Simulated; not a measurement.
# Timings for WZn47O48: PBEsol and HSE06

The system is a supercell of composition WZn47O48 with a charge of +1 per cell. A run at the HSE06 level (96 atoms, 1×1×1 shifted k mesh) finished in 83 s, on one NVIDIA GB200 GPU and 8 threads of an Arm Neoverse V2. Every run below took under five minutes.

Cell: 96 atoms, edges of 9.690, 11.189 and 10.429 Å, angles of 90°, 11.78 Å³ per atom. Single point with forces, populations and analysis of states, run with an electronic-structure code. Settings: plane waves to 420 eV with PAW; a 1×1×1 shifted k mesh; spin-polarised; symmetry off. HSE06 took 83 s on one NVIDIA GB200 GPU and 8 threads of an Arm Neoverse V2. Result: gap 0.41 eV, largest force 0.243 eV/Å, net moment 1.00 μB.

At one k point in this cell, the results of HSE06 may be off.

Starting cell: 96 atoms, edges of 9.690, 11.189 and 10.429 Å, angles of 90°, 11.78 Å³ per atom. Its atoms' positions may differ from those above. Relaxation of the atoms, run with an electronic-structure code. Further output: populations. Settings: plane waves to 420 eV with PAW; a 1×1×1 shifted k mesh; spin-polarised; symmetry off. PBEsol took 26 s on one NVIDIA GB200 GPU and 8 threads of an Arm Neoverse V2. Result: gap 0.38 eV, net moment 1.00 μB.

The HSE06 run was launched with `dft run in.yaml --threads 8 --pin off --max-ram 118750MiB --runs-dir r --events-out ev --progress --plain --backend cuda --devices 0, --max-vram 170GiB`.

Each time is the wall time of a single run on a shared host, where other jobs can slow it. Other jobs may have used the GPU too. The program was a development build of December 2026, and later builds may differ in speed. With spin, its times can include a search for a lower state. Gaps lie between the cell's highest filled and lowest empty level on the k mesh. Results belong to these settings; their convergence is not shown here.
